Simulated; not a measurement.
What PBE and CCSD(T) cost for Li4

Li4 has 4 atoms, and is taken here as neutral and with spin multiplicity 1. A run at the CCSD(T)/def2-TZVPD level (68 basis functions) finished in 0.80 s, on 4 threads of an Arm Neoverse V1, building on an earlier run.

Neighbour distances: Li–Li 2.65 to 3.06 Å. Single points, run with an electronic-structure code. Settings: no search from other starts. Each run used 4 threads of an Arm Neoverse V1.

Method   Basis                      Energy (hartree)  Correlation energy (hartree)  HOMO–LUMO gap (eV)  Wall time  Notes
PBE      def2-TZVP (56 functions)   −29.94120         –                             0.84                0.40 s     started from an earlier run; also forces
revPBE   def2-TZVP (56 functions)   −30.03560         –                             0.87                0.35 s     started from an earlier run
B97M-V   def2-TZVP (56 functions)   −30.12559         –                             0.72                1.5 s      started from an earlier run
r²SCAN   def2-TZVP (56 functions)   −30.00510         –                             1.04                0.80 s     started from an earlier run
HF       6-31G (36 functions)       −29.75108         –                             4.54                0.15 s
BHLYP    def2-TZVP (56 functions)   −30.02163         –                             2.80                0.30 s     started from an earlier run
HSE06    def2-TZVP (56 functions)   −29.95418         –                             1.17                0.41 s     started from an earlier run
LC-ωPBE  def2-TZVP (56 functions)   −29.97315         –                             4.77                0.50 s     started from an earlier run
MP2      def2-TZVP (56 functions)   −29.91725         −0.15882                      –                   0.16 s     no frozen orbitals; started from an earlier run
RPA@PBE  def2-TZVP (56 functions)   −30.11563         −0.36757                      –                   0.55 s     no frozen orbitals; started from an earlier run
CCSD(T)  def2-TZVPD (68 functions)  −29.95892         −0.20014                      –                   0.80 s     no frozen orbitals; started from an earlier run

No ratio to PBE/def2-TZVP is drawn for the higher levels, since the runs differ in settings.

The CCSD(T)/def2-TZVPD run was launched with:
    dft run in.yaml --threads 4 --pin off --events-out ev --progress --plain --max-ram 3916MiB

Each time is the wall time of a single run on a shared host, where other jobs can slow it. The program was a development build of December 2026, and later builds may differ in speed. Results belong to these settings; their convergence is not shown here.
